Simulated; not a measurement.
# The cost of calculations on C2H4SeSi

C2H4SeSi (SMILES C=C1[SiH2][Se]1) has 8 atoms, and is taken here as neutral and with spin multiplicity 1. A run at the CCSD(T)/def2-TZVPP level (208 basis functions) finished in 2.8 min, on 2 threads of an Arm Neoverse V1. Every run below took under five minutes.

Neighbour distances include: Si–Se 2.25 Å, C–Se 1.95 Å, Si–C 1.81 Å, C–C 1.32 Å. Single points, computed with an electronic-structure code. Each run used 2 threads of an Arm Neoverse V1.

| Method | Basis | Energy (hartree) | Correlation energy (hartree) | HOMO–LUMO gap (eV) | Dipole (D) | Wall time | Notes |
| --- | --- | --- | --- | --- | --- | --- | --- |
| BLYP-D4 | def2-TZVPP (208 functions) | −2769.68465 | – | 3.76 | – | 3.8 s |  |
| revPBE-D4 | def2-TZVPP (208 functions) | −2769.41385 | – | 3.85 | – | 3.5 s |  |
| B97M-V | def2-TZVPP (208 functions) | −2769.16148 | – | 4.28 | – | 18 s |  |
| r²SCAN-D4 | def2-TZVPP (208 functions) | −2769.58718 | – | 4.24 | 1.38 | 9.5 s | also forces |
| BHLYP-D4 | def2-TZVPP (208 functions) | −2769.61228 | – | 7.34 | – | 6.0 s |  |
| HSE06-D4 | def2-TZVPP (208 functions) | −2769.16470 | – | 4.87 | – | 6.0 s |  |
| PBE0-D4 | def2-TZVPP (208 functions) | −2769.17298 | – | 5.64 | – | 6.0 s |  |
| B2PLYP | def2-TZVPP (208 functions) | −2769.09751 | – | – | – | 9.5 s | 16 frozen orbitals |
| MP2 | def2-QZVPP (393 functions) | −2767.94106 | −1.04094 | – | – | 39 s | 16 frozen orbitals |
| RPA@PBE | def2-TZVPP (208 functions) | −2767.93387 | −1.14832 | – | – | 10 s | 16 frozen orbitals |
| CCSD(T) | def2-TZVPP (208 functions) | −2767.61181 | −0.77109 | – | – | 2.8 min | 16 frozen orbitals |

At the same numerical settings on the same kind of machine, B2PLYP/def2-TZVPP took about 2.5 times as long as BLYP-D4/def2-TZVPP, RPA@PBE/def2-TZVPP about 2.6 times and CCSD(T)/def2-TZVPP about 44 times. No ratio to BLYP-D4/def2-TZVPP is drawn for r²SCAN-D4/def2-TZVPP or MP2/def2-QZVPP, since the runs differ in settings.

The CCSD(T)/def2-TZVPP run was launched with `dft run in.yaml --threads 2 --pin off --events-out ev --progress --plain --max-ram 4352MiB`.

Each time is the wall time of a single run on a host shared with other jobs, which makes it rough. The times of the program are those of a development build of December 2026. Unless noted, its times include a search for a lower state from other starts. The results hold for the settings shown, and need not be converged.
